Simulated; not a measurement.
# What PBEsol and HSE06 cost for Ga33As32

The system is a supercell of composition Ga33As32 with a charge of +1 per cell. A run at the HSE06 level (65 atoms, 1×1×1 shifted k mesh) needed 41 s, on one NVIDIA GB200 GPU and 8 threads of an Arm Neoverse V2. Every run below took under a minute.

Cell: 65 atoms, edges of 11.320 Å, angles of 90°, 22.32 Å³ per atom. Single point with forces, populations and analysis of states, run with an electronic-structure code. Settings: plane waves to 420 eV with PAW; a 1×1×1 shifted k mesh; no spin polarisation; symmetry off. HSE06 took 41 s on one NVIDIA GB200 GPU and 8 threads of an Arm Neoverse V2. Result: largest force 0.060 eV/Å.

At one k point in this cell, the results of HSE06 may be off.

Starting cell: 65 atoms, edges of 11.320 Å, angles of 90°, 22.32 Å³ per atom. Its atoms' positions may differ from those above. Relaxation of the atoms, computed with an electronic-structure code. Further output: populations. Settings: plane waves to 420 eV with PAW; a 1×1×1 shifted k mesh; no spin polarisation; symmetry off. PBEsol took 18 s on one NVIDIA H100 GPU and 4 threads of an AMD EPYC 7R13 (Zen 3). Result: gap 1.15 eV.

The HSE06 run was launched with `dft run in.yaml --threads 8 --pin off --max-ram 118750MiB --runs-dir r --events-out ev --progress --plain --backend cuda --devices 0, --max-vram 170GiB`.

Times are wall-clock times, each measured once on a shared host, where other jobs can slow it. Other jobs may have used the GPU too. The program was a development build of December 2026, and later builds may differ in speed. Gaps lie between the cell's highest filled and lowest empty level on the k mesh. Results belong to these settings; their convergence is not shown here.
